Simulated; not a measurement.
# C5H5F3N2 at 3 levels of theory: results, times and hardware

C5H5F3N2 (SMILES Cc1n[nH]cc1C(F)(F)F) has 15 atoms, and is taken here as neutral and with spin multiplicity 1. A run at the CCSD(T)/def2-SVP level (165 basis functions) finished in 4.7 min, on 2 threads of an Intel Xeon at 2.5 GHz (Skylake/Cascade Lake).

Neighbour distances include: C–F 1.35 Å, N–N 1.34 Å, C–N 1.33 to 1.35 Å, C–C 1.38 to 1.50 Å. Single points, computed with an electronic-structure code. Hardware for each run: 2 threads of an Intel Xeon at 2.5 GHz (Skylake/Cascade Lake).

| Method | Basis | Energy (hartree) | Correlation energy (hartree) | Wall time | Notes |
| --- | --- | --- | --- | --- | --- |
| MP2 | def2-TZVPP (380 functions) | −601.64762 | −1.94515 | 57 s | 10 frozen orbitals |
| CCSD(T) | def2-SVP (165 functions) | −600.61871 | −1.62673 | 4.7 min | 10 frozen orbitals |

No cost ratio is given, since the runs differ in settings.

Another geometry was used too. Neighbour distances include: C–F 1.34 to 1.35 Å, N–N 1.33 Å, C–N 1.32 to 1.34 Å, C–C 1.38 to 1.48 Å. Single point, run with an electronic-structure code. Settings: def2-SVP (165 functions); no search from other starts. r²SCAN-D4 took 7.8 s on 2 threads of an Intel Xeon at 2.5 GHz (Skylake/Cascade Lake). Result: energy −601.83437 hartree, HOMO–LUMO gap 6.01 eV.

The CCSD(T)/def2-SVP run was launched with `dft run input.yaml --threads 2 --pin off --max-ram 5220MiB --events-out events.jsonl --progress --plain --runs-dir runs`.

Each time is the wall time of a single run on a shared host, where other jobs can slow it. The program was a development build of December 2026, and later builds may differ in speed. Unless noted, its times include a search for a lower state from other starts. The results hold for the settings shown, and need not be converged.
